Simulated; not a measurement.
# C2H3Ge at 2 levels of theory: results, times and hardware

C2H3Ge (SMILES C=[C]=[GeH]) has 6 atoms, and is taken here as neutral and with spin multiplicity 2. A run at the r²SCAN-D4/def2-SVP level (75 basis functions) needed 2.9 s, on 1 thread of an Arm Neoverse V2. Every run below took under ten seconds.

Neighbour distances: Ge–C 1.90 Å, C–C 1.30 Å, Ge–H 1.62 Å, C–H 1.09 Å. Single points, run with an electronic-structure code. Settings: unrestricted. Hardware for each run: 1 thread of an Arm Neoverse V2.
- r²SCAN-D4 (def2-SVP, 75 functions; no search from other starts): 2.9 s; energy −2154.52034 hartree
- HF (STO-3G, 31 functions): 0.34 s; energy −2128.15473 hartree

No cost ratio is given, since the runs differ in settings. ⟨S²⟩ of the unrestricted determinant reaches 1.19, against 0.75 for a pure spin state.

The r²SCAN-D4/def2-SVP run was launched with `dft run input.yaml --threads 1 --pin off --max-ram 2610MiB --events-out events.jsonl --progress --plain --runs-dir runs`.

Times are wall-clock times, each measured once on a shared host, where other jobs can slow it. The times of the program are those of a development build of December 2026. Unless noted, its times include a search for a lower state from other starts. Results belong to these settings; their convergence is not shown here.
